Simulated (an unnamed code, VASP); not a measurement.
# YPd3 at 2 levels of theory: results, times and hardware

The system is a crystal of composition YPd3. A relaxation of cell and atoms at the r²SCAN level (4 atoms, 4×4×4 k mesh) needed 3.5 min in VASP, with 1 MPI rank on an Intel Xeon.

Starting cell: 4 atoms, space group Pm-3m, edges of 4.071 Å, angles of 90°, 16.86 Å³ per atom. Relaxation of cell and atoms, computed with VASP 6.6.1. Settings: plane waves to 550 eV with PAW (Pd, Y_sv); a 4×4×4 k mesh; no spin polarisation. r²SCAN took 3.5 min with 1 MPI rank on an Intel Xeon. Result: relaxed volume 17.24 Å³/atom, no gap.

The time of r²SCAN includes a first relaxation with PBE, which took 93 s.

Starting cell: 4 atoms, space group Fm-3m, edges of 4.670 Å, angles of 60°, 18.01 Å³ per atom. Relaxation of cell and atoms, computed with the unnamed code. Settings: plane waves to 420 eV with PAW; a 12×12×12 k mesh; no spin polarisation. Result: relaxed volume 18.08 Å³/atom, no gap.

Each step of the r²SCAN run was launched with `mpirun -np 1 vasp_std > vasp.out`.

Times are wall-clock times, each measured once on a host shared with other jobs, which makes it rough. The unnamed code was a development build of December 2026. Results belong to these settings; their convergence is not shown here.
